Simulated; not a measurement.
# Timings for CFGaSi: PBE0, CCSD(T) and more

CFGaSi has 4 atoms, and is taken here with a charge of +1 and with spin multiplicity 2. A run at the CCSD(T)/def2-SVP level (78 basis functions) finished in 81 s, on 1 thread of an Intel Xeon at 2.5 GHz (Skylake/Cascade Lake). Every run below took under five minutes.

Neighbour distances: Ga–C 1.94 Å, Si–F 1.58 Å, Si–C 1.69 Å. Single points, run with an electronic-structure code. Settings: unrestricted. Each run used 1 thread of an Intel Xeon at 2.5 GHz (Skylake/Cascade Lake).

| Method | Basis | Energy (hartree) | Correlation energy (hartree) | Wall time | Notes |
| --- | --- | --- | --- | --- | --- |
| PBE0 | def2-TZVPD (174 functions) | −2351.46217 | – | 69 s | also forces |
| MP2 | def2-TZVPP (152 functions) | −2349.84723 | −0.63454 | 3.3 min | 16 frozen orbitals |
| CCSD(T) | def2-SVP (78 functions) | −2349.26185 | −0.58384 | 81 s | 16 frozen orbitals |

No ratio to PBE0/def2-TZVPD is drawn for MP2/def2-TZVPP or CCSD(T)/def2-SVP, since the runs differ in settings. ⟨S²⟩ of the unrestricted determinant reaches 1.57, against 0.75 for a pure spin state. The T1 diagnostic reaches 0.063, so coupled cluster is less dependable here than usual.

The CCSD(T)/def2-SVP run was launched with `dft run input.yaml --threads 1 --pin off --max-ram 2610MiB --events-out events.jsonl --progress --plain --runs-dir runs`.

Each time is the wall time of a single run on a host shared with other jobs, which makes it rough. The program was a development build of December 2026, and later builds may differ in speed. Unless noted, its times include a search for a lower state from other starts. The results hold for the settings shown, and need not be converged.
